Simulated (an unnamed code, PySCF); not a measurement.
How long does B3LYP take for C4H6N2?

C4H6N2 (SMILES Cn1ccnc1) has 12 atoms, and is taken here as neutral and with spin multiplicity 1. An NMR calculation at the B3LYP/pcSseg-2 level (300 basis functions) finished in PySCF.

Neighbour distances at the start: C–N 1.32 to 1.45 Å, C–C 1.39 Å, C–H 1.10 to 1.11 Å. Geometry optimisations, computed with the unnamed code.

Method     Basis                       Energy (hartree)  Dipole (D)  Wall time  Hardware
PBE-D4     def2-SVP (114 functions)    −265.01998        3.98        82 s       4 threads, Intel Xeon at 2.5 GHz (Skylake/Cascade Lake)
r²SCAN-D4  def2-TZVPP (270 functions)  −265.47965        4.09        4.5 min    4 threads, Intel Xeon at 2.5 GHz (Skylake/Cascade Lake)
HF         6-31G* (102 functions)      −263.84636        4.17        84 s       4 threads, Intel Xeon at 2.5 GHz (Skylake/Cascade Lake)
B3LYP-D4   def2-TZVPP (270 functions)  −265.64928        4.09        5.4 min    4 threads, Intel Xeon at 2.5 GHz (Skylake/Cascade Lake)
PBE0-D4    def2-TZVPP (270 functions)  −265.32626        4.09        98 s       8 threads, Arm Neoverse V2

No ratio to PBE-D4/def2-SVP is drawn for r²SCAN-D4/def2-TZVPP, B3LYP-D4/def2-TZVPP or PBE0-D4/def2-TZVPP, since the runs differ in hardware or settings.

Another geometry was used too. Neighbour distances: C–N 1.31 to 1.44 Å, C–C 1.38 Å, C–H 1.09 to 1.10 Å. NMR calculations, computed with PySCF 2.14.0 (with in-house routines). Settings: pcSseg-2 (300 functions); density fitting. Each run used 1 thread of an Arm Neoverse V2.

Method  Mean C shielding (ppm)  Mean H shielding (ppm)  HOMO–LUMO gap (eV)
B97-D   71.9                    26.07                   5.06
B3LYP   67.5                    26.03                   6.49

The PBE0-D4/def2-TZVPP run was launched with:
    dft run input.yaml --threads 8 --pin off --max-ram 22528MiB --backend cpu --events-out ev --progress --plain --runs-dir out

Times are wall-clock times, each measured once on a host shared with other jobs, which makes it rough. The times of the unnamed code are those of a development build of December 2026. Unless noted, its times include a search for a lower state from other starts. Results belong to these settings; their convergence is not shown here.
